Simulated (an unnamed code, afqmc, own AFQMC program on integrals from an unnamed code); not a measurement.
GeSi2H6: results and run times by method

GeSi2H6 has 9 atoms, and is taken here as neutral and with spin multiplicity 1. A run at the CCSD(T)/def2-QZVPP level (409 basis functions) finished in 18 s in the unnamed code, on one NVIDIA H100 GPU and 1 thread of an AMD EPYC 7R13 (Zen 3).

Neighbour distances: Ge–Si 2.39 Å, Si–Si 2.34 Å, Ge–H 1.53 Å, Si–H 1.49 Å. Single points, computed with the unnamed code.

Method   Basis                       Energy (hartree)  Correlation energy (hartree)  Wall time  Hardware                                           Notes
PBE      def2-TZVP (158 functions)   −2658.94990       –                             6.0 s      1 thread, AMD EPYC 7R13 (Zen 3)                    unrestricted
r²SCAN   def2-TZVP (158 functions)   −2659.50959       –                             13 s       1 thread, AMD EPYC 7R13 (Zen 3)                    unrestricted
HF       def2-TZVP (158 functions)   −2656.69629       –                             4.5 s      1 × NVIDIA H100 + 1 thread, AMD EPYC 7R13 (Zen 3)  unrestricted
B3LYP    def2-TZVP (158 functions)   −2659.66365       –                             8.5 s      1 thread, AMD EPYC 7R13 (Zen 3)                    unrestricted
PBE0     def2-TZVP (158 functions)   −2659.06553       –                             8.5 s      1 thread, AMD EPYC 7R13 (Zen 3)                    unrestricted
ωB97M-V  def2-TZVP (158 functions)   −2659.39009       –                             29 s       1 thread, AMD EPYC 7R13 (Zen 3)                    unrestricted
B2PLYP   def2-TZVP (158 functions)   −2658.89811       –                             11 s       1 thread, AMD EPYC 7R13 (Zen 3)                    24 frozen orbitals; unrestricted
CCSD(T)  def2-TZVPP (216 functions)  −2657.13638       −0.43904                      4.9 s      1 × NVIDIA H100 + 1 thread, AMD EPYC 7R13 (Zen 3)  24 frozen orbitals
CCSD(T)  def2-QZVPP (409 functions)  −2657.21798       −0.46150                      18 s       1 × NVIDIA H100 + 1 thread, AMD EPYC 7R13 (Zen 3)  24 frozen orbitals

No ratio to PBE/def2-TZVP is drawn for the higher levels, because of different hardware or settings or searches for a lower state.

The geometry is the same as above. Single point, computed with afqmc (an in-house AFQMC program). Settings: def2-TZVP (158 functions); 18 correlated electrons; integrals made beforehand; AFQMC/CISD (phaseless, with the CISD trial state; statistical error 0.34 millihartree). Result: energy −2657.12027 hartree.

Neighbour distances at the start: Ge–Si 2.42 to 2.48 Å, Si–Si 2.34 Å, Ge–H 1.55 Å, Si–H 1.47 Å. Geometry optimisation, run with the unnamed code. Settings: def2-SVP (98 functions). PBE0 took 15 s on one NVIDIA H100 GPU and 1 thread of an AMD EPYC 7R13 (Zen 3). Result: energy −2658.60207 hartree.

The CCSD(T)/def2-QZVPP run was launched with:
    dft run in.yaml --threads 1 --pin off --events-out ev --progress --plain --max-ram 16896MiB --backend cuda --devices 0, --max-vram 18GiB

Times are wall-clock times, each measured once on a shared host, where other jobs can slow it. Other jobs may have used the GPU too. The unnamed code was a development build of December 2026, and later builds may differ in speed. Unless noted, its times include a search for a lower state from other starts. The results hold for the settings shown, and need not be converged.
